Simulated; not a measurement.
# How long does r²SCAN take for C4H7BOSi?

C4H7BOSi (SMILES OC1=C([SiH3])BC=C1) has 14 atoms, and is taken here as neutral and with spin multiplicity 1. A run at the r²SCAN-D4/def2-SVP level (137 basis functions) took 2.0 s, on 2 threads of an Intel Xeon 6975P-C (Granite Rapids).

Neighbour distances include: Si–C 1.87 Å, C–O 1.34 Å, C–C 1.33 to 1.49 Å, B–C 1.55 to 1.60 Å. Single points, run with an electronic-structure code. Each run used 2 threads of an Intel Xeon 6975P-C (Granite Rapids).
- r²SCAN-D4 (def2-SVP, 137 functions; no search from other starts): 2.0 s; energy −545.68927 hartree, HOMO–LUMO gap 1.96 eV
- HF (STO-3G, 46 functions): 0.20 s; energy −537.45165 hartree

No cost ratio is given, since the runs differ in settings.

The r²SCAN-D4/def2-SVP run was launched with `dft run input.yaml --threads 2 --pin off --max-ram 5220MiB --events-out events.jsonl --progress --plain --runs-dir runs`.

Times are wall-clock times, each measured once on a shared host, where other jobs can slow it. The times of the program are those of a development build of December 2026. Unless noted, its times include a search for a lower state from other starts. The results hold for the settings shown, and need not be converged.
